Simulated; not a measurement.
The cost of calculations on C4O4Ru

C4O4Ru has 9 atoms, and is taken here as neutral and with spin multiplicity 1. A run at the r²SCAN-D4/def2-SVP level (143 basis functions) finished in 4.8 s, on 2 threads of an Arm Neoverse V1. Every run below took under ten seconds.

Neighbour distances: Ru–O 2.16 to 2.18 Å, Ru–C 1.86 to 2.10 Å, C–O 1.14 to 1.15 Å. Single points, computed with an electronic-structure code. Each run used 2 threads of an Arm Neoverse V1.

Method     Basis                     Energy (hartree)  HOMO–LUMO gap (eV)  Wall time  Notes
r²SCAN-D4  def2-SVP (143 functions)  −547.60927        2.04                4.8 s      no search from other starts; core potential
HF         STO-3G (67 functions)     −4842.52894       –                   2.7 s

No cost ratio is given, since the runs differ in settings.

The r²SCAN-D4/def2-SVP run was launched with:
    dft run input.yaml --threads 2 --pin off --max-ram 6090MiB --events-out events.jsonl --progress --plain --runs-dir runs

Times are wall-clock times, each measured once on a shared host, where other jobs can slow it. The times of the program are those of a development build of December 2026. Unless noted, its times include a search for a lower state from other starts. The results hold for the settings shown, and need not be converged.
